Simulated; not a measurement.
# C3H6ClLi at 4 levels of theory: results, times and hardware

C3H6ClLi has 11 atoms, and is taken here as neutral and with spin multiplicity 1. A run at the CCSD(T)/def2-SVP level (99 basis functions) finished in 9.9 s, on 1 thread of an Arm Neoverse V2.

Neighbour distances: Li–Cl 2.07 Å, C–C 1.35 to 1.50 Å, Li–C 2.36 to 2.45 Å, C–H 1.09 to 1.10 Å. Single points, run with an electronic-structure code. Each one ran with 1 thread of an Arm Neoverse V2.
- PBE0 (def2-TZVPD, 228 functions; also forces): 11 s; energy −585.45363 hartree, HOMO–LUMO gap 5.14 eV, dipole 7.95 D
- MP2 (def2-TZVPP, 238 functions; 8 frozen orbitals): 6.6 s; energy −584.92104 hartree, correlation energy −0.74288 hartree
- CCSD(T) (def2-SVP, 99 functions; 8 frozen orbitals): 9.9 s; energy −584.51406 hartree, correlation energy −0.63020 hartree

No ratio to PBE0/def2-TZVPD is drawn for MP2/def2-TZVPP or CCSD(T)/def2-SVP, since the runs differ in settings.

Another geometry was used too. Neighbour distances: Li–Cl 1.98 Å, C–C 1.33 to 1.49 Å, Li–C 2.34 to 2.36 Å, C–H 1.08 to 1.09 Å. Single point, run with an electronic-structure code. Settings: def2-SVP (99 functions); no search from other starts. r²SCAN-D4 took 2.8 s on 1 thread of an Arm Neoverse V2. Result: energy −585.36359 hartree.

The CCSD(T)/def2-SVP run was launched with `dft run input.yaml --threads 1 --pin off --max-ram 2610MiB --events-out events.jsonl --progress --plain --runs-dir runs`.

Times are wall-clock times, each measured once on a host shared with other jobs, which makes it rough. The times of the program are those of a development build of December 2026. Unless noted, its times include a search for a lower state from other starts. Results belong to these settings; their convergence is not shown here.
